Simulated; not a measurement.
# The cost of calculations on SeOCl2

SeOCl2 has 4 atoms, and is taken here with a charge of +1 and with spin multiplicity 2. A run at the CCSD(T)/def2-QZVPP level (286 basis functions) needed 29 s, on one NVIDIA H100 GPU and 2 threads of an AMD EPYC 7R13 (Zen 3). Every run below took under a minute.

Neighbour distances: Se–Cl 2.20 Å, Se–O 1.59 Å. Single points, run with an electronic-structure code. Settings: unrestricted.

| Method | Basis | Energy (hartree) | Correlation energy (hartree) | Wall time | Hardware | Notes |
| --- | --- | --- | --- | --- | --- | --- |
| PBE-D4 | def2-TZVPP (163 functions) | −3396.04523 | – | 16 s | 2 threads, AMD EPYC 7R13 (Zen 3) |  |
| r²SCAN-D4 | def2-TZVPP (163 functions) | −3396.72559 | – | 30 s | 2 threads, AMD EPYC 7R13 (Zen 3) |  |
| B3LYP-D4 | def2-TZVPP (163 functions) | −3396.89140 | – | 10 s | 2 threads, AMD EPYC 7R13 (Zen 3) |  |
| PBE0-D4 | def2-TZVPP (163 functions) | −3396.16209 | – | 12 s | 2 threads, AMD EPYC 7R13 (Zen 3) |  |
| ωB97M-V | def2-TZVPP (163 functions) | −3396.61899 | – | 44 s | 2 threads, AMD EPYC 7R13 (Zen 3) |  |
| B2PLYP | def2-TZVPP (163 functions) | −3396.13308 | – | 13 s | 2 threads, AMD EPYC 7R13 (Zen 3) | 20 frozen orbitals |
| CCSD(T) | def2-TZVPP (163 functions) | −3394.27841 | −0.91941 | 7.5 s | 1 × NVIDIA H100 + 2 threads, AMD EPYC 7R13 (Zen 3) | 20 frozen orbitals |
| CCSD(T) | def2-QZVPP (286 functions) | −3394.69588 | −1.25700 | 29 s | 1 × NVIDIA H100 + 2 threads, AMD EPYC 7R13 (Zen 3) | 20 frozen orbitals |

No ratio to PBE-D4/def2-TZVPP is drawn for the higher levels, because of different hardware or settings or searches for a lower state.

The CCSD(T)/def2-QZVPP run was launched with `dft run in.yaml --threads 2 --pin off --events-out ev --progress --plain --max-ram 32768MiB --backend cuda --devices 0, --max-vram 18GiB`.

Each time is the wall time of a single run on a host shared with other jobs, which makes it rough. Other jobs may have used the GPU too. The program was a development build of December 2026, and later builds may differ in speed. Unless noted, its times include a search for a lower state from other starts. The results hold for the settings shown, and need not be converged.
